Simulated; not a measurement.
# What PBEsol and r²SCAN cost for CaCuI3

The system is a periodic cell of composition CaCuI3. A relaxation of cell and atoms at the r²SCAN+rVV10 level (10 atoms, 4×4×4 k mesh) took 2.8 min, on 4 threads of an Arm Neoverse V2. Every run below took under five minutes.

Starting cell: 10 atoms, edges of 8.428 Å, angles of 53°, 35.39 Å³ per atom. Relaxation of cell and atoms, computed with an electronic-structure code. Settings: plane waves to 500 eV with PAW; a 4×4×4 k mesh; no spin polarisation. r²SCAN+rVV10 took 2.8 min on 4 threads of an Arm Neoverse V2. Result: relaxed volume 35.85 Å³/atom, gap 2.95 eV.

Starting cell: 10 atoms, space group R3c, edges of 8.502 Å, angles of 58.7°, 42.20 Å³ per atom. Relaxation of cell and atoms, run with an electronic-structure code. Settings: plane waves to 420 eV with PAW; a 4×4×4 k mesh; no spin polarisation. PBEsol took 2.6 min on 4 threads of an Arm Neoverse V2. Result: relaxed volume 35.39 Å³/atom, gap 2.60 eV.

The r²SCAN+rVV10 run was launched with `dft run input.yaml --threads 4 --pin off --max-ram 4608MiB --backend cpu --events-out ev --progress --plain --runs-dir out`.

Times are wall-clock times, each measured once on a host shared with other jobs, which makes it rough. The program was a development build of December 2026, and later builds may differ in speed. Gaps are read on the k mesh, which can miss the band edges. Results belong to these settings; their convergence is not shown here.
